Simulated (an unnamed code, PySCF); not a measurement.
# C4H6Cl2 at 3 levels of theory: results, times and hardware

C4H6Cl2 (SMILES ClCC1CC1Cl) has 12 atoms, and is taken here as neutral and with spin multiplicity 1.

Neighbour distances: C–Cl 1.76 to 1.79 Å, C–C 1.49 to 1.50 Å, C–H 1.08 to 1.09 Å. Single points, run with the unnamed code. Hardware for each run: 2 threads of an Intel Xeon Platinum 8259CL (Cascade Lake).

| Method | Basis | Energy (hartree) | Wall time | Notes |
| --- | --- | --- | --- | --- |
| r²SCAN-D4 | def2-SVP (122 functions) | −1075.85009 | 2.6 s | no search from other starts |
| HF | STO-3G (44 functions) | −1062.24519 | 0.38 s |  |

No ratio is drawn from the two times, since the runs differ in settings.

Neighbour distances: C–Cl 1.76 to 1.79 Å, C–C 1.49 to 1.50 Å, C–H 1.08 to 1.09 Å. NMR calculation with field gradients and fields on a grid, computed with PySCF 2.14.0 (with in-house routines). Settings: pcSseg-1 (146 functions); density fitting; PBE0. Result: mean C shielding 152.8 ppm, mean H shielding 29.42 ppm, HOMO–LUMO gap 8.70 eV.

The r²SCAN-D4/def2-SVP run was launched with `dft run input.yaml --threads 2 --pin off --max-ram 4350MiB --events-out events.jsonl --progress --plain --runs-dir runs`.

Each time is the wall time of a single run on a shared host, where other jobs can slow it. The unnamed code was a development build of December 2026, and later builds may differ in speed. Unless noted, its times include a search for a lower state from other starts. Results belong to these settings; their convergence is not shown here.
